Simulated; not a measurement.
How long does PBE0 take for In9As9H26?

In9As9H26 has 44 atoms, and is taken here with a charge of +1 and with spin multiplicity 2. A run at the PBE0-D4/def2-SVP level (652 basis functions) took 24 s, on one NVIDIA H100 GPU and 4 threads of an AMD EPYC 7R13 (Zen 3).

Neighbour distances: In–As 2.62 to 2.79 Å, In–H 1.73 to 1.75 Å, As–H 1.53 to 1.54 Å. Single points, run with an electronic-structure code. Settings: def2-SVP (652 functions); unrestricted; no search from other starts; density fitting; core potential. Hardware for each run: one NVIDIA H100 GPU and 4 threads of an AMD EPYC 7R13 (Zen 3).

Method   Energy (hartree)  Wall time  Notes
PBE-D4   −21844.27002      19 s       started from an earlier run
PBE0-D4  −21844.88800      24 s

No cost ratio is given, since the runs differ in settings.

The PBE0-D4 run was launched with:
    dft run in.yaml --threads 4 --pin off --events-out ev --progress --plain --max-ram 66560MiB --backend cuda --devices 0, --max-vram 37GiB

Times are wall-clock times, each measured once on a shared host, where other jobs can slow it. Other jobs may have used the GPU too. The program was a development build of December 2026, and later builds may differ in speed. Results belong to these settings; their convergence is not shown here.
